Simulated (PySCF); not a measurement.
# How long does PBE0 take for C10H15N?

C10H15N (SMILES CCC(CC)c1ccncc1) has 26 atoms, and is taken here as neutral and with spin multiplicity 1. An NMR calculation at the PBE0/pcSseg-1 level (262 basis functions) finished in 38 s in PySCF, on 2 threads of an Intel Xeon Platinum 8488C (Sapphire Rapids). Every run below took under a minute.

Neighbour distances: C–N 1.33 Å, C–C 1.39 to 1.53 Å, C–H 1.09 to 1.11 Å. NMR calculations, run with PySCF 2.14.0 (with in-house routines). Settings: pcSseg-1 (262 functions); density fitting. Each run used 2 threads of an Intel Xeon Platinum 8488C (Sapphire Rapids).

| Method | Mean C shielding (ppm) | Mean H shielding (ppm) | HOMO–LUMO gap (eV) | Wall time | Notes |
| --- | --- | --- | --- | --- | --- |
| PBE0 | 96.5 | 28.37 | 6.61 | 38 s | also field gradients |
| mPW1PW91 | 95.7 | 28.43 | 6.64 | 37 s |  |

No cost ratio is given, since the runs differ in settings.

Times are wall-clock times, each measured once on a host shared with other jobs, which makes it rough. The results hold for the settings shown, and need not be converged.
